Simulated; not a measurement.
# LiGaSiH: results and run times by method

The system is a crystal of composition LiGaSiH. A relaxation of the atoms at the r²SCAN level (4 atoms, 6×6×6 k mesh) finished in 40 s, on 2 threads of an Arm Neoverse V2, building on an earlier run. Every run below took under a minute.

Starting cell: 4 atoms, space group P3m1, edges of 3.719, 3.719 and 4.443 Å, angles of 90°, 90° and 60°, 13.31 Å³ per atom. Relaxation of the atoms, run with an electronic-structure code. Further output: DOS, Bader charges, populations and fields on a grid. Settings: plane waves to 500 eV with PAW; a 6×6×6 k mesh; no spin polarisation; started from an earlier run. r²SCAN took 40 s on 2 threads of an Arm Neoverse V2. Result: no gap.

Starting cell: 4 atoms, space group P3m1, edges of 4.018, 4.018 and 4.375 Å, angles of 90°, 90° and 120°, 15.30 Å³ per atom. Relaxation of cell and atoms, run with an electronic-structure code. Settings: plane waves to 420 eV with PAW; a 12×12×8 k mesh; no spin polarisation. PBE took 38 s on 2 threads of an Intel Xeon Platinum 8488C (Sapphire Rapids). Result: relaxed volume 14.99 Å³/atom, no gap.

The r²SCAN run was launched with `dft run input.yaml --threads 2 --pin off --max-ram 2560MiB --backend cpu --events-out ev --progress --plain --runs-dir out`.

Times are wall-clock times, each measured once on a host shared with other jobs, which makes it rough. The times of the program are those of a development build of December 2026. The results hold for the settings shown, and need not be converged.
